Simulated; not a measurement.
# CH3Cl2Si at 2 levels of theory: results, times and hardware

CH3Cl2Si (SMILES C[Si]Cl.[Cl]) has 7 atoms, and is taken here as neutral and with spin multiplicity 2. A run at the r²SCAN-D4/def2-SVP level (83 basis functions) took 6.3 s, on 1 thread of an Intel Xeon Platinum 8259CL (Cascade Lake). Every run below took under ten seconds.

Neighbour distances: Si–Cl 2.01 Å, Si–C 1.88 Å, C–H 1.09 to 1.12 Å. No bond of normal length joins CH3ClSi and Cl, which come within 1.93 Å. Single points, computed with an electronic-structure code. Settings: unrestricted. Each run used 1 thread of an Intel Xeon Platinum 8259CL (Cascade Lake).

| Method | Basis | Energy (hartree) | Wall time | Notes |
| --- | --- | --- | --- | --- |
| r²SCAN-D4 | def2-SVP (83 functions) | −1249.23443 | 6.3 s | no search from other starts |
| HF | STO-3G (35 functions) | −1233.87626 | 3.0 s |  |

No cost ratio is given, since the runs differ in settings.

The r²SCAN-D4/def2-SVP run was launched with `dft run input.yaml --threads 1 --pin off --max-ram 2610MiB --events-out events.jsonl --progress --plain --runs-dir runs`.

Times are wall-clock times, each measured once on a shared host, where other jobs can slow it. The times of the program are those of a development build of December 2026. Unless noted, its times include a search for a lower state from other starts. Results belong to these settings; their convergence is not shown here.
